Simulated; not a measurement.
# C2H7BFNS at 8 levels of theory: results, times and hardware

C2H7BFNS (SMILES CN(C)B(F)S) has 13 atoms, and is taken here as neutral and with spin multiplicity 1. A run at the CCSD(T)/def2-TZVPP level (295 basis functions) took 4.2 s, on one NVIDIA H100 GPU and 2 threads of an AMD EPYC 7R13 (Zen 3). Every run below took under ten seconds.

Neighbour distances include: B–S 1.83 Å, B–F 1.34 Å, C–N 1.44 Å, B–N 1.39 Å. Single points, run with an electronic-structure code. Each one ran with one NVIDIA H100 GPU and 2 threads of an AMD EPYC 7R13 (Zen 3).

| Method | Basis | Energy (hartree) | Correlation energy (hartree) | HOMO–LUMO gap (eV) | Dipole (D) | Wall time | Notes |
| --- | --- | --- | --- | --- | --- | --- | --- |
| PBE-D4 | def2-TZVPP (295 functions) | −657.82932 | – | 5.40 | 1.83 | 1.8 s | also forces |
| r²SCAN-D4 | def2-TZVPP (295 functions) | −658.14505 | – | 6.05 | 1.83 | 2.2 s | also forces |
| PBE0-D4 | def2-TZVPP (295 functions) | −657.88524 | – | 7.55 | – | 1.5 s |  |
| ωB97M-V | def2-TZVPP (295 functions) | −658.18376 | – | 11.28 | 1.81 | 3.2 s | also forces |
| ωB97X-V | def2-TZVPP (295 functions) | −658.16915 | – | 11.82 | – | 2.4 s |  |
| B2PLYP | def2-TZVPP (295 functions) | −657.98379 | – | – | – | 2.9 s | 10 frozen orbitals |
| MP2 | def2-QZVPP (565 functions) | −657.35015 | −1.16593 | – | – | 3.4 s | 10 frozen orbitals |
| CCSD(T) | def2-TZVPP (295 functions) | −657.33752 | −1.17633 | – | – | 4.2 s | 10 frozen orbitals |

No ratio to PBE-D4/def2-TZVPP is drawn for the higher levels, because of different settings or a GPU on a shared host.

The CCSD(T)/def2-TZVPP run was launched with `dft run in.yaml --threads 2 --pin off --events-out ev --progress --plain --max-ram 22528MiB --backend cuda --devices 0, --max-vram 18GiB`.

Each time is the wall time of a single run on a host shared with other jobs, which makes it rough. Other jobs may have used the GPU too. The program was a development build of December 2026, and later builds may differ in speed. Unless noted, its times include a search for a lower state from other starts. Results belong to these settings; their convergence is not shown here.
